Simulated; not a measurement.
# ScAl3N4: results and run times by method

The system is a crystal of composition ScAl3N4. A run at the HSE06 level (8 atoms, 6×6×2 k mesh) took 27 s, on one NVIDIA H100 GPU and 2 threads of an AMD EPYC 7R13 (Zen 3).

Cell: 8 atoms, space group P3m1, edges of 3.196, 3.196 and 10.269 Å, angles of 90°, 90° and 120°, 11.36 Å³ per atom. Single points with forces and stress, computed with an electronic-structure code. Settings: no spin polarisation.
- PBE (plane waves to 420 eV with PAW; 12×12×4 mesh; also bands on a path): 8.8 s on 2 threads of an AMD EPYC 7R13 (Zen 3); gap 3.04 eV, pressure 3.6 GPa, largest force 0.091 eV/Å
- r²SCAN (plane waves to 500 eV with PAW; 9×9×2 mesh): 6.1 s on 2 threads of an Arm Neoverse V2; gap 3.43 eV, pressure 0.0 GPa, largest force 0.003 eV/Å
- HSE06 (plane waves to 420 eV with PAW; 6×6×2 mesh; also bands on a path): 27 s on one NVIDIA H100 GPU and 2 threads of an AMD EPYC 7R13 (Zen 3); gap 4.30 eV, pressure −0.6 GPa, largest force 0.150 eV/Å
- PBE0 (plane waves to 420 eV with PAW; 6×6×2 mesh; also bands on a path and fields on a grid): 22 s on one NVIDIA H100 GPU and 2 threads of an AMD EPYC 7R13 (Zen 3); gap 5.03 eV, pressure −0.7 GPa, largest force 0.154 eV/Å

No ratio to PBE is drawn for r²SCAN, HSE06 or PBE0, since the runs differ in hardware and settings.

Starting cell: 8 atoms, space group P3m1, edges of 3.218, 3.218 and 10.333 Å, angles of 90°, 90° and 120°, 11.58 Å³ per atom. Relaxation of cell and atoms, computed with an electronic-structure code. Settings: plane waves to 500 eV with PAW; a 12×12×2 k mesh; no spin polarisation. r²SCAN took 26 s on 2 threads of an AMD EPYC 7R13 (Zen 3). Result: relaxed volume 11.36 Å³/atom, gap 3.43 eV.

The r²SCAN (relaxation) run was launched with `dft run input.yaml --threads 2 --pin off --max-ram 20275MiB --backend cpu --events-out ev --progress --plain --runs-dir out`.

Times are wall-clock times, each measured once on a shared host, where other jobs can slow it. Other jobs may have used the GPU too. The program was a development build of December 2026, and later builds may differ in speed. Gaps are read on the k mesh, which can miss the band edges. Results belong to these settings; their convergence is not shown here.
